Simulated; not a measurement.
# Timings for Y2Zr6O15: PBE, r²SCAN and more

The system is a periodic cell of composition Y2Zr6O15. A relaxation of cell and atoms at the r²SCAN level (23 atoms, 2×4×4 k mesh) finished in 43 s, on 8 threads of an AMD EPYC 9R45 (Zen 5). Every run below took under five minutes.

Starting cell: 23 atoms, space group P2, edges of 10.124, 5.062 and 5.203 Å, angles of 90°, 11.59 Å³ per atom. Relaxations of cell and atoms, run with an electronic-structure code. Settings: a 2×4×4 k mesh; no spin polarisation.
- PBE (plane waves to 420 eV with PAW (an earlier set)): 1.7 min on 8 threads of an AMD EPYC 7R43 (Zen 3); relaxed volume 12.37 Å³/atom, gap 3.03 eV
- PBEsol (plane waves to 420 eV with PAW (an earlier set)): 87 s on 8 threads of an AMD EPYC 7R43 (Zen 3); relaxed volume 11.89 Å³/atom, gap 2.91 eV
- r²SCAN (plane waves to 500 eV with PAW (an earlier set)): 43 s on 8 threads of an AMD EPYC 9R45 (Zen 5); relaxed volume 12.12 Å³/atom, gap 3.40 eV

No ratio to PBE is drawn for r²SCAN, since the runs differ in hardware and settings.

The r²SCAN run was launched with `dft run input.yaml --threads 8 --pin off --max-ram 24576MiB --backend cpu --events-out ev --progress --plain --runs-dir out`.

Each time is the wall time of a single run on a shared host, where other jobs can slow it. The program was a development build of December 2026, and later builds may differ in speed. Gaps are read on the k mesh, which can miss the band edges. The results hold for the settings shown, and need not be converged.
